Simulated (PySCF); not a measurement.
# What BP86 and PBE0 cost for CH3ORa

CH3ORa has 6 atoms, and is taken here with a charge of +1 and with spin multiplicity 1. A run at the PBE0 level (83 basis functions) needed 1.8 s in PySCF, on 2 threads of an AMD EPYC 9B45 (Zen 5), building on an earlier run. Every run below took under ten seconds.

Neighbour distances: Ra–O 2.26 Å, Ra–C 3.66 Å, C–O 1.41 Å, C–H 1.11 Å. Single points with forces, computed with PySCF 2.14.0. Settings: Ra CRENBL with ECP78, O def2-SVP, C def2-SVP, H def2-SVP (83 functions); density fitting; started from an earlier run. Hardware for each run: 2 threads of an AMD EPYC 9B45 (Zen 5).
- BP86: 1.6 s; energy −139.01959 hartree, HOMO–LUMO gap 2.82 eV
- TPSS: 2.5 s; energy −138.99792 hartree, HOMO–LUMO gap 2.88 eV
- PBE0: 1.8 s; energy −138.84462 hartree, HOMO–LUMO gap 4.53 eV
- TPSSh: 2.5 s; energy −138.98226 hartree, HOMO–LUMO gap 3.62 eV

No ratio to BP86 is drawn for TPSS, PBE0 or TPSSh, because of a start from an earlier run.

The PBE0 run was launched with `OMP_NUM_THREADS=2 python run.py`.

Times are wall-clock times, each measured once on a host shared with other jobs, which makes it rough. The results hold for the settings shown, and need not be converged.
